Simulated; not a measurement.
# What BLYP and B3LYP cost for SnSiH7OCl

SnSiH7OCl has 11 atoms, and is taken here as neutral and with spin multiplicity 1. A geometry optimisation at the B3LYP/def2-SVP level (111 basis functions) needed 19 s, on 4 threads of an Arm Neoverse V2.

Neighbour distances at the start include: Sn–Cl 2.41 Å, Si–O 1.67 Å, Sn–H 1.71 to 1.72 Å, Si–H 1.49 Å. No bond of normal length joins SnH3Cl and SiH4O, which come within 2.57 Å. Geometry optimisation, computed with an electronic-structure code. Settings: def2-SVP (111 functions); core potential. B3LYP took 19 s on 4 threads of an Arm Neoverse V2. Result: energy −1043.28060 hartree, dipole 1.78 D.

Neighbour distances at the start include: Sn–Cl 2.39 Å, Si–O 1.70 Å, Sn–H 1.72 to 1.74 Å, Si–H 1.49 to 1.50 Å. No bond of normal length joins SnH3Cl and SiH4O, which come within 1.86 Å. Geometry optimisation, run with an electronic-structure code. Settings: def2-SVP (111 functions); core potential. BLYP-D4 took 47 s on 4 threads of an Arm Neoverse V2. Result: energy −1043.08077 hartree, dipole 2.45 D.

The B3LYP run was launched with `dft run input.yaml --threads 4 --pin off --max-ram 5120MiB --backend cpu --events-out ev --progress --plain --runs-dir out`.

Times are wall-clock times, each measured once on a host shared with other jobs, which makes it rough. The program was a development build of December 2026, and later builds may differ in speed. Unless noted, its times include a search for a lower state from other starts. The results hold for the settings shown, and need not be converged.
